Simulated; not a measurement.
# C5H6N2O2: results and run times by method

C5H6N2O2 (SMILES COc1[nH]ncc1C=O) has 15 atoms, and is taken here as neutral and with spin multiplicity 1. A run at the CCSD(T)/def2-SVP level (156 basis functions) took 2.6 min, on 2 threads of an Arm Neoverse V1. Every run below took under five minutes.

Neighbour distances include: C–O 1.21 to 1.42 Å, N–N 1.34 Å, C–N 1.31 to 1.35 Å, C–C 1.41 to 1.45 Å. Single points, computed with an electronic-structure code. Hardware for each run: 2 threads of an Arm Neoverse V1.

| Method | Basis | Energy (hartree) | Correlation energy (hartree) | Wall time | Notes |
| --- | --- | --- | --- | --- | --- |
| MP2 | def2-TZVPP (363 functions) | −453.23897 | −1.65420 | 27 s | 9 frozen orbitals |
| CCSD(T) | def2-SVP (156 functions) | −452.49717 | −1.43213 | 2.6 min | 9 frozen orbitals |

No ratio is drawn from the two times, since the runs differ in settings.

Another geometry was used too. Neighbour distances include: C–O 1.21 to 1.42 Å, N–N 1.34 Å, C–N 1.30 to 1.35 Å, C–C 1.41 to 1.44 Å. Single point, run with an electronic-structure code. Settings: def2-SVP (156 functions); no search from other starts. r²SCAN-D4 took 6.0 s on 2 threads of an Arm Neoverse V1. Result: energy −453.47508 hartree, HOMO–LUMO gap 4.07 eV.

The CCSD(T)/def2-SVP run was launched with `dft run input.yaml --threads 2 --pin off --max-ram 5220MiB --events-out events.jsonl --progress --plain --runs-dir runs`.

Each time is the wall time of a single run on a host shared with other jobs, which makes it rough. The program was a development build of December 2026, and later builds may differ in speed. Unless noted, its times include a search for a lower state from other starts. Results belong to these settings; their convergence is not shown here.
